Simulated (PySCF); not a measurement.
Timings for C8H11N: CAM-B3LYP and PBE0

C8H11N (SMILES CCc1ccc(N)cc1) has 20 atoms, and is taken here as neutral and with spin multiplicity 1. An NMR calculation at the PBE0/pcSseg-1 level (208 basis functions) finished in 55 s in PySCF, on 1 thread of an Arm Neoverse N1. Every run below took under five minutes.

Neighbour distances: C–N 1.38 Å, C–C 1.39 to 1.53 Å, N–H 1.01 Å, C–H 1.09 to 1.10 Å. TDDFT calculation with polarisability, computed with PySCF 2.14.0 (with in-house routines). Settings: def2-SVPD (268 functions); density fitting; continuum solvent, tetrahydrofuran. CAM-B3LYP (6 singlets) took 1.9 min on 1 thread of an Arm Neoverse N1. Result: lowest singlet excitation 4.72 eV, HOMO–LUMO gap 7.87 eV.

The geometry is the same as above. NMR calculation, run with PySCF 2.14.0 (with in-house routines). Settings: pcSseg-1 (208 functions); density fitting; continuum solvent, tetrahydrofuran. PBE0 took 55 s on 1 thread of an Arm Neoverse N1. Result: mean C shielding 78.7 ppm, mean H shielding 27.36 ppm, HOMO–LUMO gap 5.66 eV.

Each time is the wall time of a single run on a shared host, where other jobs can slow it. Results belong to these settings; their convergence is not shown here.
